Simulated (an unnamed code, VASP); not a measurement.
# IrO2 at 2 levels of theory: results, times and hardware

The system is a crystal of composition IrO2. A relaxation of cell and atoms at the r²SCAN level (3 atoms, 8×8×8 k mesh) needed 6.7 s in the unnamed code, on 1 thread of a virtual AMD Turin (Zen 5).

Starting cell: 3 atoms, space group Fm-3m, edges of 3.340 Å, angles of 60°, 8.78 Å³ per atom. Relaxation of cell and atoms, computed with the unnamed code. Settings: plane waves to 500 eV with PAW; an 8×8×8 k mesh; no spin polarisation. r²SCAN took 6.7 s on 1 thread of a virtual AMD Turin (Zen 5). Result: relaxed volume 9.88 Å³/atom, no gap.

Starting cell: 3 atoms, space group Fm-3m, edges of 3.461 Å, angles of 60°, 9.77 Å³ per atom. Relaxation of cell and atoms, computed with VASP 6.6.1. Further output: populations. Settings: plane waves to 600 eV with PAW (Ir, O); a 5×5×5 k mesh; spin-polarised; PBE with 1 MPI rank on an Intel Xeon Platinum 8375C (Ice Lake). Result: relaxed volume 10.18 Å³/atom, no gap.

The r²SCAN run was launched with `dft run input.yaml --threads 1 --pin off --max-ram 2560MiB --backend cpu --events-out ev --progress --plain --runs-dir out`.

Times are wall-clock times, each measured once on a shared host, where other jobs can slow it. The times of the unnamed code are those of a development build of December 2026. Results belong to these settings; their convergence is not shown here.
